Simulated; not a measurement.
# How long does CCSD(T) take for C2H4FGe?

C2H4FGe (SMILES C=[CH][GeH+][F]) has 8 atoms, and is taken here with a charge of +1 and with spin multiplicity 1. A run at the CCSD(T)/def2-TZVP level (165 basis functions) needed 59 s, on 2 threads of an Arm Neoverse V1. Every run below took under five minutes.

Neighbour distances include: Ge–F 1.69 Å, Ge–C 1.86 Å, C–C 1.35 Å, Ge–H 1.52 Å. Single points, computed with an electronic-structure code. Hardware for each run: 2 threads of an Arm Neoverse V1.

| Method | Basis | Energy (hartree) | Correlation energy (hartree) | HOMO–LUMO gap (eV) | Wall time | Notes |
| --- | --- | --- | --- | --- | --- | --- |
| PBE0 | def2-TZVPD (204 functions) | −2254.78007 | – | 5.84 | 6.0 s | also forces |
| CCSD(T) | def2-TZVP (165 functions) | −2253.50563 | −0.83389 | – | 59 s | 12 frozen orbitals |

No ratio is drawn from the two times, since the runs differ in settings.

Another geometry was used too. Neighbour distances include: Ge–F 1.71 Å, Ge–C 2.01 Å, C–C 1.32 Å, Ge–H 1.56 Å. Single point, computed with an electronic-structure code. Settings: def2-SVP (94 functions); no search from other starts. r²SCAN-D4 took 1.5 s on 2 threads of an Arm Neoverse V1. Result: energy −2254.64939 hartree.

The CCSD(T)/def2-TZVP run was launched with `dft run input.yaml --threads 2 --pin off --max-ram 4350MiB --events-out events.jsonl --progress --plain --runs-dir runs`.

Times are wall-clock times, each measured once on a shared host, where other jobs can slow it. The program was a development build of December 2026, and later builds may differ in speed. Unless noted, its times include a search for a lower state from other starts. Results belong to these settings; their convergence is not shown here.
